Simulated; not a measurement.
# Timings for Li9: PBE, CCSD(T) and more

Li9 has 9 atoms, and is taken here with a charge of +1 and with spin multiplicity 1. A run at the CCSD(T)/def2-TZVPP level (171 basis functions) needed 33 s, on 4 threads of an Arm Neoverse V1, building on an earlier run. Every run below took under a minute.

Neighbour distances: Li–Li 2.54 to 2.94 Å. Single points, run with an electronic-structure code. Hardware for each run: 4 threads of an Arm Neoverse V1.

| Method | Basis | Energy (hartree) | Correlation energy (hartree) | HOMO–LUMO gap (eV) | Wall time | Notes |
| --- | --- | --- | --- | --- | --- | --- |
| PBE | def2-TZVP (126 functions) | −67.33355 | – | 1.23 | 1.1 s | no search from other starts; started from an earlier run |
| r²SCAN | def2-TZVP (126 functions) | −67.48400 | – | 1.39 | 2.5 s | no search from other starts; started from an earlier run |
| PBE0 | def2-TZVP (126 functions) | −67.37028 | – | 2.23 | 1.3 s |  |
| CCSD(T) | def2-TZVPP (171 functions) | −67.38785 | −0.49638 | – | 33 s | no frozen orbitals; no search from other starts; started from an earlier run |

No ratio to PBE/def2-TZVP is drawn for r²SCAN/def2-TZVP, PBE0/def2-TZVP or CCSD(T)/def2-TZVPP, because of different settings or a start from an earlier run.

The CCSD(T)/def2-TZVPP run was launched with `dft run in.yaml --threads 4 --pin off --events-out ev --progress --plain --max-ram 3916MiB`.

Each time is the wall time of a single run on a host shared with other jobs, which makes it rough. The times of the program are those of a development build of December 2026. Unless noted, its times include a search for a lower state from other starts. Results belong to these settings; their convergence is not shown here.
